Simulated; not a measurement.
# Timings for C4H5NO: HF and B3LYP

C4H5NO has 11 atoms, and is taken here with a charge of +1 and with spin multiplicity 2. A run at the B3LYP/6-31G* level (100 basis functions) needed 36 s, on 1 thread of an Arm Neoverse V2. Every run below took under a minute.

Neighbour distances: C–O 1.41 to 1.42 Å, C–N 1.15 Å, C–C 1.46 to 1.51 Å, C–H 1.09 Å. Single points, computed with an electronic-structure code. Settings: unrestricted. Each one ran with 1 thread of an Arm Neoverse V2.
- HF (3-21G, 64 functions): 3.9 s; energy −281.68654 hartree
- B3LYP (6-31G*, 100 functions): 36 s; energy −284.95687 hartree

No ratio is drawn from the two times, since the runs differ in settings.

The B3LYP/6-31G* run was launched with `dft run molecule.yaml --threads 1 --pin off --max-ram 2610MiB --events-out events.jsonl --progress --plain --runs-dir runs`.

Each time is the wall time of a single run on a host shared with other jobs, which makes it rough. The program was a development build of December 2026, and later builds may differ in speed. Unless noted, its times include a search for a lower state from other starts. Results belong to these settings; their convergence is not shown here.
